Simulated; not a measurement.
# How long does r²SCAN take for Na11?

The system is a slab of composition Na11. A run at the r²SCAN level (11 atoms, 6×9×1 k mesh) finished in 42 s, on 2 threads of an Intel Xeon at 2.3 GHz. Every run below took under five minutes.

Starting cell: 11 atoms, edges of 4.167, 3.609 and 45.463 Å, angles of 90°, 90° and 54.7°. Relaxation of the atoms, computed with an electronic-structure code. Settings: plane waves to 420 eV with PAW; a 16×16×1 k mesh; no spin polarisation. PBEsol took 1.9 min on 2 threads of an Intel Xeon at 2.3 GHz. Result: no gap.

Another structure of this composition: 11 atoms, edges of 5.982, 3.663 and 33.269 Å, angles of 90°. Single point with forces, run with an electronic-structure code. Settings: plane waves to 500 eV with PAW; a 6×9×1 k mesh; no spin polarisation. r²SCAN took 42 s on 2 threads of an Intel Xeon at 2.3 GHz. Result: no gap, largest force 0.070 eV/Å.

The r²SCAN run was launched with `dft run input.yaml --threads 2 --pin off --max-ram 4096MiB --backend cpu --events-out ev --progress --plain --runs-dir out`.

Each time is the wall time of a single run on a host shared with other jobs, which makes it rough. The program was a development build of December 2026, and later builds may differ in speed. Results belong to these settings; their convergence is not shown here.
